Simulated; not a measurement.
Timings for C4H5FOS2: HF and r²SCAN

C4H5FOS2 (SMILES O=CC1SCC(F)S1) has 13 atoms, and is taken here as neutral and with spin multiplicity 1. A run at the r²SCAN-D4/def2-SVP level (145 basis functions) took 2.3 s, on 4 threads of an Arm Neoverse V1.

Neighbour distances include: C–S 1.81 to 1.83 Å, C–F 1.37 Å, C–O 1.19 Å, C–C 1.51 to 1.53 Å. Single points, computed with an electronic-structure code. Each run used 4 threads of an Arm Neoverse V1.

Method     Basis                     Energy (hartree)  Wall time  Notes
r²SCAN-D4  def2-SVP (145 functions)  −1126.14072       2.3 s      no search from other starts
HF         STO-3G (53 functions)     −1110.75676       0.24 s

No ratio is drawn from the two times, since the runs differ in settings.

The r²SCAN-D4/def2-SVP run was launched with:
    dft run input.yaml --threads 4 --pin off --max-ram 7830MiB --events-out events.jsonl --progress --plain --runs-dir runs

Times are wall-clock times, each measured once on a shared host, where other jobs can slow it. The times of the program are those of a development build of December 2026. Unless noted, its times include a search for a lower state from other starts. Results belong to these settings; their convergence is not shown here.
